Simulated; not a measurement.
# Timings for C6H9PS: r²SCAN, CCSD(T) and more

C6H9PS (SMILES CP(C)c1cccs1) has 17 atoms, and is taken here as neutral and with spin multiplicity 1. A run at the CCSD(T)/def2-SVP level (165 basis functions) took 63 s, on 4 threads of an Arm Neoverse V1. Every run below took under five minutes.

Neighbour distances: C–S 1.73 to 1.75 Å, C–P 1.83 to 1.87 Å, C–C 1.38 to 1.43 Å, C–H 1.10 to 1.11 Å. Single points, computed with an electronic-structure code. Each run used 4 threads of an Arm Neoverse V1.

| Method | Basis | Energy (hartree) | Correlation energy (hartree) | HOMO–LUMO gap (eV) | Dipole (D) | Wall time | Notes |
| --- | --- | --- | --- | --- | --- | --- | --- |
| PBE0 | def2-SVPD (243 functions) | −972.66420 | – | 5.84 | 0.74 | 10 s | also forces |
| MP2 | def2-TZVPP (396 functions) | −972.13219 | −1.32306 | – | – | 19 s | 16 frozen orbitals |
| CCSD(T) | def2-SVP (165 functions) | −971.48106 | −1.18747 | – | – | 63 s | 16 frozen orbitals |

No ratio to PBE0/def2-SVPD is drawn for MP2/def2-TZVPP or CCSD(T)/def2-SVP, since the runs differ in settings.

Another geometry was used too. Neighbour distances: C–S 1.72 to 1.74 Å, C–P 1.82 to 1.85 Å, C–C 1.36 to 1.41 Å, C–H 1.07 to 1.09 Å. Single point, computed with an electronic-structure code. Settings: def2-SVP (165 functions); no search from other starts. r²SCAN-D4 took 3.3 s on 4 threads of an Arm Neoverse V1. Result: energy −973.00187 hartree.

The CCSD(T)/def2-SVP run was launched with `dft run input.yaml --threads 4 --pin off --max-ram 7830MiB --events-out events.jsonl --progress --plain --runs-dir runs`.

Each time is the wall time of a single run on a host shared with other jobs, which makes it rough. The times of the program are those of a development build of December 2026. Unless noted, its times include a search for a lower state from other starts. The results hold for the settings shown, and need not be converged.
